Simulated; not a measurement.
# C3H6BrClSi at 3 levels of theory: results, times and hardware

C3H6BrClSi (SMILES Cl[SiH]1CCC1Br) has 12 atoms, and is taken here as neutral and with spin multiplicity 1. A run at the CCSD(T)/def2-SVP level (140 basis functions) took 27 s, on 4 threads of an Arm Neoverse V1. Every run below took under a minute.

Neighbour distances include: C–Br 1.96 Å, Si–Cl 2.08 Å, Si–C 1.90 Å, C–C 1.56 Å. Single points, computed with an electronic-structure code. Each one ran with 4 threads of an Arm Neoverse V1.
- MP2 (def2-TZVPP, 309 functions; 22 frozen orbitals): 9.6 s; energy −3439.14110 hartree, correlation energy −1.09112 hartree
- CCSD(T) (def2-SVP, 140 functions; 22 frozen orbitals): 27 s; energy −3438.29905 hartree, correlation energy −0.95646 hartree

No ratio is drawn from the two times, since the runs differ in settings.

Another geometry was used too. Neighbour distances include: C–Br 1.97 Å, Si–Cl 2.01 Å, Si–C 1.92 to 1.93 Å, C–C 1.54 Å. Single point, run with an electronic-structure code. Settings: def2-SVP (140 functions); no search from other starts. r²SCAN-D4 took 2.3 s on 4 threads of an Arm Neoverse V1. Result: energy −3441.04641 hartree.

The CCSD(T)/def2-SVP run was launched with `dft run input.yaml --threads 4 --pin off --max-ram 7830MiB --events-out events.jsonl --progress --plain --runs-dir runs`.

Each time is the wall time of a single run on a shared host, where other jobs can slow it. The program was a development build of December 2026, and later builds may differ in speed. Unless noted, its times include a search for a lower state from other starts. The results hold for the settings shown, and need not be converged.
